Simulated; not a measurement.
# Timings for C2H10AsIn: r²SCAN, CCSD(T) and more

C2H10AsIn (SMILES CC[AsH2+][InH3-]) has 14 atoms, and is taken here as neutral and with spin multiplicity 1. A run at the CCSD(T)/def2-SVP level (136 basis functions) needed 53 s, on 2 threads of an Arm Neoverse V1.

Neighbour distances include: In–As 2.85 Å, C–As 1.96 Å, C–C 1.52 Å, In–H 1.74 Å. Single points, run with an electronic-structure code. Settings: core potential. Each one ran with 2 threads of an Arm Neoverse V1.
- MP2 (def2-TZVPP, 300 functions; 15 frozen orbitals): 16 s; energy −2505.90877 hartree, correlation energy −0.95317 hartree
- CCSD(T) (def2-SVP, 136 functions; 15 frozen orbitals): 53 s; energy −2505.30848 hartree, correlation energy −0.72825 hartree

No cost ratio is given, since the runs differ in settings.

Another geometry was used too. Neighbour distances include: In–As 2.84 Å, C–As 1.97 Å, C–C 1.52 Å, In–H 1.70 to 1.71 Å. Single point, run with an electronic-structure code. Settings: def2-SVP (136 functions); no search from other starts; core potential. r²SCAN-D4 took 3.9 s on 2 threads of an Arm Neoverse V1. Result: energy −2507.86002 hartree, HOMO–LUMO gap 5.37 eV.

The CCSD(T)/def2-SVP run was launched with `dft run input.yaml --threads 2 --pin off --max-ram 6090MiB --events-out events.jsonl --progress --plain --runs-dir runs`.

Times are wall-clock times, each measured once on a host shared with other jobs, which makes it rough. The times of the program are those of a development build of December 2026. Unless noted, its times include a search for a lower state from other starts. Results belong to these settings; their convergence is not shown here.
